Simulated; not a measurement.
# Timings for GaNH2Cl: PBE, MP2 and more

GaNH2Cl has 5 atoms, and is taken here as neutral and with spin multiplicity 2. A run at the MP2/def2-SVP level (74 basis functions) needed 1.1 s, on 1 thread of an Arm Neoverse V2.

Neighbour distances: Ga–Cl 2.17 Å, Ga–N 1.82 Å, N–H 1.01 to 1.02 Å. Single points, run with an electronic-structure code. Settings: def2-SVP (74 functions); unrestricted. Each run used 1 thread of an Arm Neoverse V2.

| Method | Energy (hartree) | Correlation energy (hartree) | Wall time | Notes |
| --- | --- | --- | --- | --- |
| PBE | −2440.06753 | – | 2.0 s |  |
| HF | −2437.98338 | – | 1.1 s |  |
| B3LYP | −2440.67809 | – | 3.6 s |  |
| MP2 | −2438.47900 | −0.49562 | 1.1 s | 15 frozen orbitals |

No ratio to PBE is drawn for B3LYP or MP2, because of searches for a lower state.

The MP2 run was launched with `dft run input.yaml --threads 1 --pin off --max-ram 3480MiB --events-out events.jsonl --progress --plain --runs-dir runs`.

Times are wall-clock times, each measured once on a host shared with other jobs, which makes it rough. The times of the program are those of a development build of December 2026. Unless noted, its times include a search for a lower state from other starts. Results belong to these settings; their convergence is not shown here.
